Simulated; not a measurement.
# The cost of calculations on C3H12OSiZr

C3H12OSiZr has 18 atoms, and is taken here with a charge of +1 and with spin multiplicity 2. A run at the PBE0-D4/def2-TZVP level (273 basis functions) needed 30 s, on 4 threads of an Arm Neoverse V2.

Neighbour distances include: Zr–O 1.94 Å, Zr–C 2.22 Å, Si–O 1.66 Å, Si–H 1.49 Å. Single points, computed with an electronic-structure code. Settings: def2-TZVP (273 functions); unrestricted; no search from other starts; core potential. Hardware for each run: 4 threads of an Arm Neoverse V2.
- PBE-D4 (started from an earlier run): 7.5 s; energy −532.78811 hartree
- PBE0-D4: 30 s; energy −532.79739 hartree

No cost ratio is given, since the runs differ in settings.

The PBE0-D4 run was launched with `dft run in.yaml --threads 4 --pin off --events-out ev --progress --plain --max-ram 4787MiB`.

Times are wall-clock times, each measured once on a shared host, where other jobs can slow it. The times of the program are those of a development build of December 2026. Results belong to these settings; their convergence is not shown here.
